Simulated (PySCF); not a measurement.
# C3H3Br: results and run times by method

C3H3Br (SMILES BrC1C=C1) has 7 atoms, and is taken here as neutral and with spin multiplicity 1. A TDDFT calculation at the PBE0/def2-SVPD level (125 basis functions) finished in 7.3 s in PySCF, on 1 thread of an Arm Neoverse V2. Every run below took under ten seconds.

Neighbour distances: C–Br 1.98 Å, C–C 1.31 to 1.48 Å, C–H 1.06 to 1.08 Å. TDDFT calculations with polarisability, computed with PySCF 2.14.0 (with in-house routines). Settings: density fitting. Each run used 1 thread of an Arm Neoverse V2.

| Method | Basis | Lowest singlet excitation (eV) | HOMO–LUMO gap (eV) | Wall time | Notes |
| --- | --- | --- | --- | --- | --- |
| PW91 | STO-3G (36 functions) | 4.45 | 4.36 | 2.0 s | 3 singlets and 2 triplets; Tamm–Dancoff |
| PBE0 | def2-SVPD (125 functions) | 5.47 | 6.80 | 7.3 s | 6 singlets and 2 triplets |

No ratio is drawn from the two times, since the runs differ in settings.

Each time is the wall time of a single run on a host shared with other jobs, which makes it rough. Results belong to these settings; their convergence is not shown here.
